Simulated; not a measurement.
# SnGeSiH4 at 4 levels of theory: results, times and hardware

SnGeSiH4 has 7 atoms, and is taken here with a charge of +1 and with spin multiplicity 2. A run at the CCSD(T)/def2-SVP level (96 basis functions) finished in 14 s, on 2 threads of an Intel Xeon 6975P-C (Granite Rapids). Every run below took under a minute.

Neighbour distances: Sn–Ge 2.53 Å, Ge–Si 2.43 Å, Ge–H 1.69 Å, Si–H 1.48 to 1.49 Å. Single points, computed with an electronic-structure code. Settings: unrestricted; core potential. Each one ran with 2 threads of an Intel Xeon 6975P-C (Granite Rapids).
- PBE0 (def2-TZVPD, 189 functions; also forces): 6.6 s; energy −2582.55283 hartree
- MP2 (def2-TZVPP, 196 functions; 18 frozen orbitals): 11 s; energy −2580.38606 hartree, correlation energy −0.64983 hartree
- CCSD(T) (def2-SVP, 96 functions; 18 frozen orbitals): 14 s; energy −2579.80662 hartree, correlation energy −0.44669 hartree

No ratio to PBE0/def2-TZVPD is drawn for MP2/def2-TZVPP or CCSD(T)/def2-SVP, since the runs differ in settings.

Another geometry was used too. Neighbour distances: Sn–Ge 2.55 Å, Ge–Si 2.51 Å, Ge–H 1.82 Å, Si–H 1.47 Å. Single point, computed with an electronic-structure code. Settings: def2-SVP (96 functions); unrestricted; no search from other starts; core potential. r²SCAN-D4 took 1.6 s on 2 threads of an Intel Xeon 6975P-C (Granite Rapids). Result: energy −2582.60434 hartree.

The CCSD(T)/def2-SVP run was launched with `dft run input.yaml --threads 2 --pin off --max-ram 4350MiB --events-out events.jsonl --progress --plain --runs-dir runs`.

Times are wall-clock times, each measured once on a shared host, where other jobs can slow it. The times of the program are those of a development build of December 2026. Unless noted, its times include a search for a lower state from other starts. The results hold for the settings shown, and need not be converged.
